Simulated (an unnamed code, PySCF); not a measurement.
How long does CCSD(T) take for C5H3ClO2?

C5H3ClO2 (SMILES O=C1C=C(Cl)C(=O)C1) has 11 atoms, and is taken here as neutral and with spin multiplicity 1. A run at the CCSD(T)/def2-SVP level (131 basis functions) needed 20 s in the unnamed code, on 4 threads of an Arm Neoverse V1.

Neighbour distances: C–Cl 1.71 Å, C–O 1.20 to 1.21 Å, C–C 1.35 to 1.53 Å, C–H 1.09 to 1.10 Å. Single points, run with the unnamed code. Each run used 4 threads of an Arm Neoverse V1.

Method   Basis                       Energy (hartree)  Correlation energy (hartree)  Wall time  Notes
MP2      def2-TZVPP (301 functions)  −801.84822        −1.41114                      7.5 s      12 frozen orbitals
CCSD(T)  def2-SVP (131 functions)    −801.09120        −1.21182                      20 s       12 frozen orbitals

No cost ratio is given, since the runs differ in settings.

Another geometry was used too. Neighbour distances: C–Cl 1.69 Å, C–O 1.20 Å, C–C 1.34 to 1.52 Å, C–H 1.08 to 1.09 Å. TDDFT calculation with polarisability, run with PySCF 2.14.0 (with in-house routines). Settings: def2-SVPD (197 functions); density fitting; PBE0 (6 singlets and 2 triplets). Result: lowest singlet excitation 3.05 eV, HOMO–LUMO gap 4.74 eV.

Neighbour distances: C–Cl 1.69 Å, C–O 1.20 Å, C–C 1.34 to 1.52 Å, C–H 1.08 to 1.09 Å. Single point, run with the unnamed code. Settings: def2-SVP (131 functions); no search from other starts. r²SCAN-D4 took 1.7 s on 4 threads of an Arm Neoverse V1. Result: energy −802.35329 hartree.

The CCSD(T)/def2-SVP run was launched with:
    dft run input.yaml --threads 4 --pin off --max-ram 7830MiB --events-out events.jsonl --progress --plain --runs-dir runs

Times are wall-clock times, each measured once on a shared host, where other jobs can slow it. The times of the unnamed code are those of a development build of December 2026. Unless noted, its times include a search for a lower state from other starts. Results belong to these settings; their convergence is not shown here.
